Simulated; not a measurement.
C2H8N2 at 11 levels of theory: results, times and hardware

C2H8N2 (SMILES CNCN) has 12 atoms, and is taken here as neutral and with spin multiplicity 1. A run at the CCSD(T)/def2-TZVPP level (236 basis functions) finished in 8.4 min, on 2 threads of an Arm Neoverse V1.

Neighbour distances: C–N 1.44 to 1.45 Å, N–H 1.01 Å, C–H 1.09 to 1.10 Å. Single points, run with an electronic-structure code. Hardware for each run: 2 threads of an Arm Neoverse V1.

Method     Basis                       Energy (hartree)  Correlation energy (hartree)  HOMO–LUMO gap (eV)  Dipole (D)  Wall time  Notes
BLYP-D4    def2-TZVPP (236 functions)  −190.51986        –                             5.29                –           3.0 s
revPBE-D4  def2-TZVPP (236 functions)  −190.55743        –                             5.43                –           3.1 s
B97M-V     def2-TZVPP (236 functions)  −190.57234        –                             6.05                –           13 s
r²SCAN-D4  def2-TZVPP (236 functions)  −190.47901        –                             6.43                1.39        6.5 s      also forces
HSE06-D4   def2-TZVPP (236 functions)  −190.36077        –                             6.88                –           3.8 s
PBE0-D4    def2-TZVPP (236 functions)  −190.37214        –                             7.66                –           3.7 s
ωB97X-V    def2-TZVPP (236 functions)  −190.53515        –                             11.98               –           11 s
PBE-QIDH   def2-TZVPP (236 functions)  −190.34127        –                             –                   –           7.5 s      4 frozen orbitals
MP2        def2-QZVPP (468 functions)  −190.19748        −0.83775                      –                   –           34 s       4 frozen orbitals
RPA@PBE    def2-TZVPP (236 functions)  −190.59732        −1.28694                      –                   –           7.5 s      4 frozen orbitals
CCSD(T)    def2-TZVPP (236 functions)  −190.20445        −0.85423                      –                   –           8.4 min    4 frozen orbitals

At the same numerical settings on the same kind of machine, PBE-QIDH/def2-TZVPP took about 2.5 times as long as BLYP-D4/def2-TZVPP, RPA@PBE/def2-TZVPP about 2.5 times and CCSD(T)/def2-TZVPP about 170 times. No ratio to BLYP-D4/def2-TZVPP is drawn for r²SCAN-D4/def2-TZVPP or MP2/def2-QZVPP, since the runs differ in settings.

The CCSD(T)/def2-TZVPP run was launched with:
    dft run in.yaml --threads 2 --pin off --events-out ev --progress --plain --max-ram 4352MiB

Each time is the wall time of a single run on a host shared with other jobs, which makes it rough. The times of the program are those of a development build of December 2026. Unless noted, its times include a search for a lower state from other starts. The results hold for the settings shown, and need not be converged.
